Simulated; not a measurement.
# The cost of calculations on C4H3ClFN

C4H3ClFN (SMILES Fc1cc[nH]c1Cl) has 10 atoms, and is taken here as neutral and with spin multiplicity 1. A run at the CCSD(T)/def2-SVP level (117 basis functions) needed 24 s, on 2 threads of an Arm Neoverse V1. Every run below took under a minute.

Neighbour distances include: C–Cl 1.70 Å, C–F 1.32 Å, C–N 1.36 to 1.37 Å, C–C 1.38 to 1.41 Å. Single points, computed with an electronic-structure code. Each run used 2 threads of an Arm Neoverse V1.
- MP2 (def2-TZVPP, 270 functions; 11 frozen orbitals): 13 s; energy −767.96702 hartree, correlation energy −1.26598 hartree
- CCSD(T) (def2-SVP, 117 functions; 11 frozen orbitals): 24 s; energy −767.25360 hartree, correlation energy −1.06865 hartree

No cost ratio is given, since the runs differ in settings.

Another geometry was used too. Neighbour distances include: C–Cl 1.71 Å, C–F 1.34 Å, C–N 1.36 Å, C–C 1.37 to 1.41 Å. Single point, run with an electronic-structure code. Settings: def2-SVP (117 functions); no search from other starts. r²SCAN-D4 took 2.8 s on 2 threads of an Arm Neoverse V1. Result: energy −768.43550 hartree, HOMO–LUMO gap 5.27 eV.

The CCSD(T)/def2-SVP run was launched with `dft run input.yaml --threads 2 --pin off --max-ram 5220MiB --events-out events.jsonl --progress --plain --runs-dir runs`.

Each time is the wall time of a single run on a shared host, where other jobs can slow it. The program was a development build of December 2026, and later builds may differ in speed. Unless noted, its times include a search for a lower state from other starts. The results hold for the settings shown, and need not be converged.
